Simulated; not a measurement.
How long does CCSD(T) take for C6H7NO2?

C6H7NO2 (SMILES O=C(O)C1C=CCN=C1) has 16 atoms, and is taken here as neutral and with spin multiplicity 1. A run at the CCSD(T)/def2-SVP level (161 basis functions) took 83 s, on 4 threads of an Arm Neoverse V1. Every run below took under five minutes.

Neighbour distances include: C–O 1.21 to 1.36 Å, C–N 1.28 to 1.45 Å, C–C 1.34 to 1.53 Å, O–H 0.98 Å. Single points, computed with an electronic-structure code. Each one ran with 4 threads of an Arm Neoverse V1.

Method   Basis                       Energy (hartree)  Correlation energy (hartree)  Wall time  Notes
MP2      def2-TZVPP (377 functions)  −437.22253        −1.61609                      22 s       9 frozen orbitals
CCSD(T)  def2-SVP (161 functions)    −436.52365        −1.41713                      83 s       9 frozen orbitals

No ratio is drawn from the two times, since the runs differ in settings.

Another geometry was used too. Neighbour distances include: C–O 1.20 to 1.34 Å, C–N 1.25 to 1.44 Å, C–C 1.32 to 1.52 Å, O–H 0.97 Å. Single point, run with an electronic-structure code. Settings: def2-SVP (161 functions); no search from other starts. r²SCAN-D4 took 2.9 s on 4 threads of an Arm Neoverse V1. Result: energy −437.46432 hartree.

The CCSD(T)/def2-SVP run was launched with:
    dft run input.yaml --threads 4 --pin off --max-ram 7830MiB --events-out events.jsonl --progress --plain --runs-dir runs

Times are wall-clock times, each measured once on a host shared with other jobs, which makes it rough. The times of the program are those of a development build of December 2026. Unless noted, its times include a search for a lower state from other starts. Results belong to these settings; their convergence is not shown here.
